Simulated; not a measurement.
# HgPbSb2: results and run times by method

The system is a crystal of composition HgPbSb2. A relaxation of cell and atoms at the r²SCAN+rVV10 level (8 atoms, 4×4×6 k mesh) took 7.2 min, on 4 threads of an Arm Neoverse V1. Every run below took under ten minutes.

Starting cell: 8 atoms, space group C2/c, edges of 7.647, 7.647 and 6.511 Å, angles of 128.2°, 128.2° and 59.5°, 28.79 Å³ per atom. Relaxation of cell and atoms, computed with an electronic-structure code. Further output: fields on a grid. Settings: plane waves to 500 eV with PAW; a 4×4×6 k mesh; no spin polarisation. r²SCAN+rVV10 took 7.2 min on 4 threads of an Arm Neoverse V1. Result: relaxed volume 30.72 Å³/atom, no gap.

Starting cell: 8 atoms, space group C2/c, edges of 7.225, 7.225 and 7.355 Å, angles of 116.9°, 116.9° and 56.6°, 34.36 Å³ per atom. Relaxation of cell and atoms, run with an electronic-structure code. Further output: fields on a grid. Settings: plane waves to 420 eV with PAW; a 4×4×4 k mesh; no spin polarisation. PBEsol took 3.0 min on 4 threads of an Arm Neoverse V1. Result: relaxed volume 28.79 Å³/atom, no gap.

The r²SCAN+rVV10 run was launched with `dft run input.yaml --threads 4 --pin off --max-ram 4608MiB --backend cpu --events-out ev --progress --plain --runs-dir out`.

Times are wall-clock times, each measured once on a host shared with other jobs, which makes it rough. The times of the program are those of a development build of December 2026. The results hold for the settings shown, and need not be converged.
